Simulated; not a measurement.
C2H5BOS: results and run times by method

C2H5BOS (SMILES OC1CBS1) has 10 atoms, and is taken here as neutral and with spin multiplicity 1. A run at the CCSD(T)/def2-TZVPP level (236 basis functions) finished in 1.9 min, on 4 threads of an Arm Neoverse V1.

Neighbour distances include: C–S 1.88 Å, B–S 1.78 Å, C–O 1.38 Å, C–C 1.53 Å. Single points, computed with an electronic-structure code. Each run used 4 threads of an Arm Neoverse V1.

Method     Basis                       Energy (hartree)  Correlation energy (hartree)  HOMO–LUMO gap (eV)  Dipole (D)  Wall time  Notes
PBE-D4     def2-TZVPP (236 functions)  −577.18349        –                             4.67                1.86        2.3 s      also forces
r²SCAN-D4  def2-TZVPP (236 functions)  −577.44442        –                             5.23                1.84        4.4 s      also forces
B3LYP-D4   def2-TZVPP (236 functions)  −577.60644        –                             6.39                1.74        4.1 s      also forces
PBE0-D4    def2-TZVPP (236 functions)  −577.23023        –                             6.83                –           2.5 s
ωB97X-V    def2-TZVPP (236 functions)  −577.45834        –                             11.29               –           7.0 s
B2PLYP     def2-TZVPP (236 functions)  −577.29494        –                             –                   –           4.9 s      9 frozen orbitals
MP2        def2-QZVPP (448 functions)  −576.73066        −0.90878                      –                   –           23 s       9 frozen orbitals
CCSD(T)    def2-TZVPP (236 functions)  −576.72689        −0.92413                      –                   –           1.9 min    9 frozen orbitals

On like hardware and at like settings, r²SCAN-D4/def2-TZVPP took about 1.9 times as long as PBE-D4/def2-TZVPP, and B3LYP-D4/def2-TZVPP about 1.8 times. No ratio to PBE-D4/def2-TZVPP is drawn for the other higher levels, since the runs differ in settings.

The CCSD(T)/def2-TZVPP run was launched with:
    dft run in.yaml --threads 4 --pin off --events-out ev --progress --plain --max-ram 10444MiB

Each time is the wall time of a single run on a shared host, where other jobs can slow it. The times of the program are those of a development build of December 2026. Unless noted, its times include a search for a lower state from other starts. The results hold for the settings shown, and need not be converged.
